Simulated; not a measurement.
# CH6SSi2 at 8 levels of theory: results, times and hardware

CH6SSi2 (SMILES [SiH3][SiH]1CS1) has 10 atoms, and is taken here as neutral and with spin multiplicity 3, which need not be its ground state. A run at the CCSD(T)/cc-pVDZ level (98 basis functions) needed 2.2 min, on 1 thread of an Arm Neoverse V1. Every run below took under five minutes.

Neighbour distances include: Si–S 2.10 Å, Si–Si 2.33 Å, C–S 1.85 Å, Si–C 1.85 Å. Single points, run with an electronic-structure code. Settings: cc-pVDZ (98 functions); unrestricted. Hardware for each run: 1 thread of an Arm Neoverse V1.

| Method | Energy (hartree) | Correlation energy (hartree) | Wall time | Notes |
| --- | --- | --- | --- | --- |
| BLYP | −1018.66283 | – | 25 s |  |
| SVWN5 | −1014.62733 | – | 14 s |  |
| r²SCAN | −1018.61150 | – | 53 s |  |
| HF | −1016.58139 | – | 21 s |  |
| B3LYP | −1018.76609 | – | 41 s |  |
| PBE0 | −1018.28349 | – | 44 s |  |
| MP2 | −1017.03223 | −0.45085 | 19 s | 16 frozen orbitals |
| CCSD(T) | −1017.11660 | −0.53521 | 2.2 min | 16 frozen orbitals |

No ratio to BLYP is drawn for the higher levels, because of different settings or searches for a lower state. MP2 gives 84 % of the correlation energy of CCSD(T).

The CCSD(T) run was launched with `dft run run.yaml --threads 1 --pin off --max-ram 2610MiB --events-out events.jsonl --progress --plain --runs-dir runs`.

Times are wall-clock times, each measured once on a host shared with other jobs, which makes it rough. The program was a development build of December 2026, and later builds may differ in speed. Unless noted, its times include a search for a lower state from other starts. The results hold for the settings shown, and need not be converged.
